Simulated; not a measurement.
# What PBE and PBE0 cost for CH3AlCl2

CH3AlCl2 has 7 atoms, and is taken here as neutral and with spin multiplicity 1. A geometry optimisation at the PBE0/STO-3G level (35 basis functions) needed 38 s, on 1 thread of an Arm Neoverse V1. Every run below took under a minute.

Neighbour distances at the start: C–Cl 1.73 to 1.76 Å, Al–C 1.93 Å, Al–H 1.62 to 1.65 Å, C–H 1.13 Å. Geometry optimisations, run with an electronic-structure code.
- PBE (def2-SVP, 83 functions): 10 s on 2 threads of an Intel Xeon Platinum 8488C (Sapphire Rapids); energy −1201.74963 hartree, dipole 1.13 D
- PBE0 (STO-3G, 35 functions; unrestricted): 38 s on 1 thread of an Arm Neoverse V1; energy −1188.90607 hartree, dipole 2.21 D

No ratio is drawn from the two times, since the runs differ in hardware and settings.

The PBE0/STO-3G run was launched with `dft run input.yaml --threads 1 --pin off --max-ram 2048MiB --backend cpu --events-out ev --progress --plain --runs-dir out`.

Times are wall-clock times, each measured once on a shared host, where other jobs can slow it. The program was a development build of December 2026, and later builds may differ in speed. Unless noted, its times include a search for a lower state from other starts. The results hold for the settings shown, and need not be converged.
